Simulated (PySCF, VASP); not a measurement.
# MgCl2 at 3 levels of theory: results, times and hardware

The system is MgCl2 in a periodic box. A run at the G₀W₀@PBE0 level (3 atoms, 1×1×1 k mesh) needed 30 s in PySCF, on 2 threads of an Arm Neoverse N1, building on an earlier run.

Cell: 3 atoms, edges of 10.000, 14.000 and 10.000 Å, angles of 90°. Single points, computed with PySCF 2.14.0. Settings: Gaussian basis pob-tzvp-rev2 (all-electron); a 1×1×1 k mesh; no spin polarisation; integrals read from an earlier run. Each one ran with 2 threads of an Arm Neoverse N1.

| Method | Gap (eV) | Correlation energy (eV/atom) | Wall time | Notes |
| --- | --- | --- | --- | --- |
| RPA@PBE | – | −3.987 | 23 s | 11 frozen bands; time includes a second solve with a finite-size correction |
| G₀W₀@PBE0 | 13.31 | – | 30 s | 11 frozen bands |

No ratio is drawn from the two times, because of a start from an earlier run. The 13.31 eV of G₀W₀@PBE0 is a quasiparticle gap; its starting point has 8.71 eV.

The cell is the same as above. Single point with forces, run with VASP 6.6.1. Settings: plane waves to 400 eV with PAW (Cl, Mg); a 1×1×1 k mesh; no spin polarisation. AM05 result: no gap, largest force 0.071 eV/Å.

The G₀W₀@PBE0 run was launched with `OMP_NUM_THREADS=2 python -u run.py > log`.

Each time is the wall time of a single run on a shared host, where other jobs can slow it. Gaps lie between the cell's highest filled and lowest empty level on the k mesh. Results belong to these settings; their convergence is not shown here.
